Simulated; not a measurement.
The cost of calculations on SnSiNH7O3

SnSiNH7O3 (SMILES [NH3+][Sn-]([OH])[SiH](O)O) has 13 atoms, and is taken here as neutral and with spin multiplicity 1. A run at the CCSD(T)/def2-SVP level (135 basis functions) needed 19 s, on 2 threads of an AMD EPYC 9R45 (Zen 5). Every run below took under a minute.

Neighbour distances include: Sn–Si 2.68 Å, Sn–O 2.10 Å, Sn–N 2.37 Å, Si–O 1.66 to 1.71 Å. Single points, computed with an electronic-structure code. Settings: core potential. Each run used 2 threads of an AMD EPYC 9R45 (Zen 5).

Method   Basis                       Energy (hartree)  Correlation energy (hartree)  HOMO–LUMO gap (eV)  Dipole (D)  Wall time  Notes
PBE0     def2-SVPD (201 functions)   −787.87422        –                             4.70                4.05        5.1 s      also forces
MP2      def2-TZVPP (314 functions)  −787.08691        −1.40851                      –                   –           7.5 s      13 frozen orbitals
CCSD(T)  def2-SVP (135 functions)    −786.22788        −1.02440                      –                   –           19 s       13 frozen orbitals

No ratio to PBE0/def2-SVPD is drawn for MP2/def2-TZVPP or CCSD(T)/def2-SVP, since the runs differ in settings.

Another geometry was used too. Neighbour distances include: Sn–Si 2.63 Å, Sn–O 2.09 Å, Sn–N 2.49 Å, Si–O 1.64 to 1.67 Å. Single point, run with an electronic-structure code. Settings: def2-SVP (135 functions); no search from other starts; core potential. r²SCAN-D4 took 1.2 s on 2 threads of an AMD EPYC 9R45 (Zen 5). Result: energy −788.15487 hartree.

The CCSD(T)/def2-SVP run was launched with:
    dft run input.yaml --threads 2 --pin off --max-ram 4350MiB --events-out events.jsonl --progress --plain --runs-dir runs

Times are wall-clock times, each measured once on a shared host, where other jobs can slow it. The program was a development build of December 2026, and later builds may differ in speed. Unless noted, its times include a search for a lower state from other starts. The results hold for the settings shown, and need not be converged.
